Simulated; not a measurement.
# Sb2Te2O3: results and run times by method

The system is a crystal of composition Sb2Te2O3. A run at the r²SCAN level (7 atoms, 6×6×4 k mesh) needed 52 s, on 1 thread of an Arm Neoverse V2.

Cell: 7 atoms, space group P6mm, edges of 5.861, 5.861 and 7.612 Å, angles of 90°, 90° and 120°, 32.34 Å³ per atom. Single points with forces and stress, computed with an electronic-structure code. Settings: a 6×6×4 k mesh; no spin polarisation. Each one ran with 1 thread of an Arm Neoverse V2.

| Method | Basis | Gap (eV) | Pressure (GPa) | Largest force (eV/Å) | Wall time | Notes |
| --- | --- | --- | --- | --- | --- | --- |
| PBE | PAW, 420 eV | none | 0.0 | 0.001 | 3.6 min | also bands on a path, DOS, Bader charges, populations and fields on a grid |
| r²SCAN | PAW, 500 eV | none | −1.9 | 0.785 | 52 s |  |

No cost ratio is given, since the runs differ in settings.

The r²SCAN run was launched with `dft run input.yaml --threads 1 --pin off --max-ram 2560MiB --backend cpu --events-out ev --progress --plain --runs-dir out`.

Times are wall-clock times, each measured once on a shared host, where other jobs can slow it. The program was a development build of December 2026, and later builds may differ in speed. The results hold for the settings shown, and need not be converged.
